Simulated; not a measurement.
# B16SnN18: results and run times by method

The system is a supercell of composition B16SnN18 with a charge of −1 per cell. A run at the HSE06 level (35 atoms, 1×1×1 shifted k mesh) took 26 s, on 8 threads of an Intel Xeon Platinum 8375C (Ice Lake), building on an earlier run.

Cell: 35 atoms, edges of 7.465, 7.465 and 6.495 Å, angles of 90°, 90° and 120°, 8.96 Å³ per atom. Single points with forces, run with an electronic-structure code. Settings: a 1×1×1 shifted k mesh; spin-polarised; total moment held. Each one ran with 8 threads of an Intel Xeon Platinum 8375C (Ice Lake).
- LDA (plane waves to 420 eV with PAW (an earlier set)): 2.9 s; gap 0.27 eV, largest force 0.424 eV/Å, net moment 1.00 μB
- PBE (plane waves to 550 eV with PAW (an earlier set)): 3.9 s; gap 0.37 eV, largest force 0.021 eV/Å, net moment 1.00 μB
- r²SCAN (plane waves to 500 eV with PAW (an earlier set)): 6.2 s; gap 0.69 eV, largest force 0.450 eV/Å, net moment 1.00 μB
- HSE06 (plane waves to 420 eV with PAW (an earlier set); started from an earlier run; also populations, field gradients and analysis of states): 26 s; gap 1.36 eV, largest force 0.447 eV/Å, net moment 1.00 μB

No ratio to PBE is drawn for r²SCAN or HSE06, since the runs differ in settings. From LDA to HSE06 the gap goes from 0.27 to 1.36 eV. At one k point in this cell, the results of HSE06 may be off.

The HSE06 run was launched with `dft run input.yaml --threads 8 --pin off --max-ram 18841MiB --backend cpu --events-out ev --progress --plain --runs-dir out`.

Each time is the wall time of a single run on a host shared with other jobs, which makes it rough. The times of the program are those of a development build of December 2026. With spin, its times can include a search for a lower state. Gaps lie between the cell's highest filled and lowest empty level on the k mesh. The 1×1×1 mesh is coarse, and a denser one would cost more. Results belong to these settings; their convergence is not shown here.
